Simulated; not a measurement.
# How long does CCSD(T) take for CH7AlN?

CH7AlN has 10 atoms, and is taken here with a charge of +1 and with spin multiplicity 1. A run at the CCSD(T)/def2-TZVPP level (202 basis functions) took 22 s, on 2 threads of an Intel Xeon at 2.3 GHz. Every run below took under a minute.

Neighbour distances include: Al–N 1.72 Å, Al–C 2.26 Å, Al–H 1.55 Å, N–H 1.01 Å. Single points, run with an electronic-structure code. Settings: def2-TZVPP (202 functions). Each run used 2 threads of an Intel Xeon at 2.3 GHz.
- PBE-D4: 2.0 s; energy −339.03769 hartree
- r²SCAN-D4: 3.1 s; energy −339.22078 hartree
- B3LYP-D4: 2.3 s; energy −339.34394 hartree
- PBE0-D4: 2.0 s; energy −339.07445 hartree, HOMO–LUMO gap 7.12 eV
- ωB97M-V: 5.5 s; energy −339.22932 hartree
- CCSD(T) (7 frozen orbitals): 22 s; energy −338.67063 hartree, correlation energy −0.53319 hartree

On like hardware and at like settings, r²SCAN-D4 took about 1.6 times as long as PBE-D4, ωB97M-V about 2.8 times and CCSD(T) about 11 times.

The CCSD(T) run was launched with `dft run in.yaml --threads 2 --pin off --events-out ev --progress --plain --max-ram 4352MiB`.

Times are wall-clock times, each measured once on a host shared with other jobs, which makes it rough. The program was a development build of December 2026, and later builds may differ in speed. Unless noted, its times include a search for a lower state from other starts. Results belong to these settings; their convergence is not shown here.
